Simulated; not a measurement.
# Timings for C4H5FO: r²SCAN, CCSD(T) and more

C4H5FO (SMILES C=CC1OC1F) has 11 atoms, and is taken here as neutral and with spin multiplicity 1. A run at the CCSD(T)/def2-SVP level (109 basis functions) needed 25 s, on 2 threads of an Intel Xeon at 2.5 GHz (Skylake/Cascade Lake).

Neighbour distances: C–F 1.37 Å, C–O 1.38 to 1.47 Å, C–C 1.35 to 1.48 Å, C–H 1.10 to 1.11 Å. Single points, run with an electronic-structure code. Each one ran with 2 threads of an Intel Xeon at 2.5 GHz (Skylake/Cascade Lake).
- MP2 (def2-TZVPP, 256 functions; 6 frozen orbitals): 17 s; energy −329.87192 hartree, correlation energy −1.12803 hartree
- CCSD(T) (def2-SVP, 109 functions; 6 frozen orbitals): 25 s; energy −329.32422 hartree, correlation energy −0.96989 hartree

No ratio is drawn from the two times, since the runs differ in settings.

Another geometry was used too. Neighbour distances: C–F 1.35 Å, C–O 1.36 to 1.42 Å, C–C 1.32 to 1.47 Å, C–H 1.08 to 1.09 Å. Single point, computed with an electronic-structure code. Settings: def2-SVP (109 functions); no search from other starts. r²SCAN-D4 took 3.9 s on 2 threads of an Intel Xeon at 2.5 GHz (Skylake/Cascade Lake). Result: energy −330.00788 hartree, HOMO–LUMO gap 5.56 eV.

The CCSD(T)/def2-SVP run was launched with `dft run input.yaml --threads 2 --pin off --max-ram 5220MiB --events-out events.jsonl --progress --plain --runs-dir runs`.

Times are wall-clock times, each measured once on a host shared with other jobs, which makes it rough. The times of the program are those of a development build of December 2026. Unless noted, its times include a search for a lower state from other starts. Results belong to these settings; their convergence is not shown here.
